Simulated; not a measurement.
# Timings for VNH3O2Cl: BLYP and PBE0-DH

VNH3O2Cl (SMILES [NH2][V](=[O])([OH])[Cl]) has 8 atoms, and is taken here as neutral and with spin multiplicity 3, which need not be its ground state. A run at the PBE0-DH/aug-pcseg-2 level (338 basis functions) took 1.9 min, on 4 threads of an Intel Xeon Platinum 8488C (Sapphire Rapids). Every run below took under five minutes.

Neighbour distances include: V–Cl 2.17 Å, V–O 1.49 to 1.81 Å, V–N 1.78 Å, O–H 1.01 Å. The geometry need not be a minimum. Single point with forces, run with an electronic-structure code. Settings: aug-pcseg-2 (338 functions); unrestricted. PBE0-DH (13 frozen orbitals) took 1.9 min on 4 threads of an Intel Xeon Platinum 8488C (Sapphire Rapids). Result: energy −1610.71334 hartree.

Another geometry was used too. Neighbour distances include: V–Cl 2.09 Å, V–O 1.49 to 1.69 Å, V–N 1.74 Å, O–H 0.92 Å. The geometry need not be a minimum. Single point with forces, computed with an electronic-structure code. Settings: 6-31G* (100 functions); unrestricted. BLYP-D3(BJ) took 8.5 s on 4 threads of an Intel Xeon Platinum 8488C (Sapphire Rapids). Result: energy −1611.13978 hartree, dipole 5.40 D.

The PBE0-DH/aug-pcseg-2 run was launched with `dft run in.yaml --threads 4 --pin off --events-out ev --progress --plain --max-ram 10444MiB`.

Times are wall-clock times, each measured once on a shared host, where other jobs can slow it. The program was a development build of December 2026, and later builds may differ in speed. Unless noted, its times include a search for a lower state from other starts. Results belong to these settings; their convergence is not shown here.
